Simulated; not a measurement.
# How long does CCSD(T) take for CH6FPSi?

CH6FPSi (SMILES C[SiH](F)P) has 10 atoms, and is taken here as neutral and with spin multiplicity 1. A run at the CCSD(T)/def2-TZVPP level (230 basis functions) took 2.4 min, on 2 threads of an Arm Neoverse V1.

Neighbour distances include: Si–P 2.25 Å, Si–F 1.61 Å, Si–C 1.86 Å, P–H 1.42 Å. Single points, computed with an electronic-structure code. Hardware for each run: 2 threads of an Arm Neoverse V1.

| Method | Basis | Energy (hartree) | Correlation energy (hartree) | HOMO–LUMO gap (eV) | Dipole (D) | Wall time | Notes |
| --- | --- | --- | --- | --- | --- | --- | --- |
| LDA | def2-TZVPP (230 functions) | −769.09878 | – | 5.66 | – | 1.9 s |  |
| revPBE-D4 | def2-TZVPP (230 functions) | −772.41179 | – | 5.77 | – | 3.1 s |  |
| B97M-V | def2-TZVPP (230 functions) | −772.37256 | – | 6.27 | – | 14 s |  |
| r²SCAN-D4 | def2-TZVPP (230 functions) | −772.44870 | – | 6.28 | 2.19 | 7.0 s | also forces |
| HSE06-D4 | def2-TZVPP (230 functions) | −772.15212 | – | 6.99 | – | 5.5 s |  |
| LC-ωPBE | def2-TZVPP (230 functions) | −772.29591 | – | 12.62 | – | 3.9 s |  |
| PBE0-D4 | def2-TZVPP (230 functions) | −772.17311 | – | 7.77 | – | 4.6 s |  |
| PBE-QIDH | def2-TZVPP (230 functions) | −771.98069 | – | – | – | 8.0 s | 12 frozen orbitals |
| MP2 | def2-QZVPP (434 functions) | −771.42996 | −0.76654 | – | – | 31 s | 12 frozen orbitals |
| RPA@PBE | def2-TZVPP (230 functions) | −771.78409 | −1.20033 | – | – | 7.0 s | 12 frozen orbitals |
| CCSD(T) | def2-TZVPP (230 functions) | −771.42125 | −0.78370 | – | – | 2.4 min | 12 frozen orbitals |

At the same numerical settings on the same kind of machine, PBE-QIDH/def2-TZVPP took about 4.3 times as long as LDA/def2-TZVPP, RPA@PBE/def2-TZVPP about 3.8 times and CCSD(T)/def2-TZVPP about 77 times. No ratio to LDA/def2-TZVPP is drawn for r²SCAN-D4/def2-TZVPP or MP2/def2-QZVPP, since the runs differ in settings.

The CCSD(T)/def2-TZVPP run was launched with `dft run in.yaml --threads 2 --pin off --events-out ev --progress --plain --max-ram 4352MiB`.

Times are wall-clock times, each measured once on a shared host, where other jobs can slow it. The program was a development build of December 2026, and later builds may differ in speed. Unless noted, its times include a search for a lower state from other starts. Results belong to these settings; their convergence is not shown here.
